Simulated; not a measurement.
# C3H6BCl at 8 levels of theory: results, times and hardware

C3H6BCl (SMILES BC(C)=CCl) has 11 atoms, and is taken here as neutral and with spin multiplicity 1. A run at the CCSD(T)/def2-TZVPP level (250 basis functions) took 43 s, on 4 threads of an Intel Xeon 6975P-C (Granite Rapids). Every run below took under a minute.

Neighbour distances include: C–Cl 1.71 Å, C–C 1.34 to 1.50 Å, B–C 1.53 Å, C–H 1.08 to 1.09 Å. Single points, run with an electronic-structure code. Hardware for each run: 4 threads of an Intel Xeon 6975P-C (Granite Rapids).

| Method | Basis | Energy (hartree) | Correlation energy (hartree) | HOMO–LUMO gap (eV) | Dipole (D) | Wall time | Notes |
| --- | --- | --- | --- | --- | --- | --- | --- |
| PBE-D4 | def2-TZVPP (250 functions) | −602.62138 | – | 3.65 | 0.61 | 1.6 s | also forces |
| r²SCAN-D4 | def2-TZVPP (250 functions) | −602.88831 | – | 4.05 | 0.43 | 2.4 s | also forces |
| PBE0-D4 | def2-TZVPP (250 functions) | −602.68036 | – | 5.60 | – | 1.9 s |  |
| ωB97M-V | def2-TZVPP (250 functions) | −602.90883 | – | 9.70 | 0.24 | 6.0 s | also forces |
| ωB97X-V | def2-TZVPP (250 functions) | −602.90019 | – | 9.95 | – | 3.9 s |  |
| B2PLYP | def2-TZVPP (250 functions) | −602.74126 | – | – | – | 4.2 s | 9 frozen orbitals |
| MP2 | def2-QZVPP (478 functions) | −602.17450 | −0.84410 | – | – | 17 s | 9 frozen orbitals |
| CCSD(T) | def2-TZVPP (250 functions) | −602.18682 | −0.87557 | – | – | 43 s | 9 frozen orbitals |

On like hardware and at like settings, r²SCAN-D4/def2-TZVPP took about 1.5 times as long as PBE-D4/def2-TZVPP, and ωB97M-V/def2-TZVPP about 3.6 times. No ratio to PBE-D4/def2-TZVPP is drawn for the other higher levels, since the runs differ in settings.

The CCSD(T)/def2-TZVPP run was launched with `dft run in.yaml --threads 4 --pin off --events-out ev --progress --plain --max-ram 10444MiB`.

Times are wall-clock times, each measured once on a host shared with other jobs, which makes it rough. The times of the program are those of a development build of December 2026. Unless noted, its times include a search for a lower state from other starts. The results hold for the settings shown, and need not be converged.
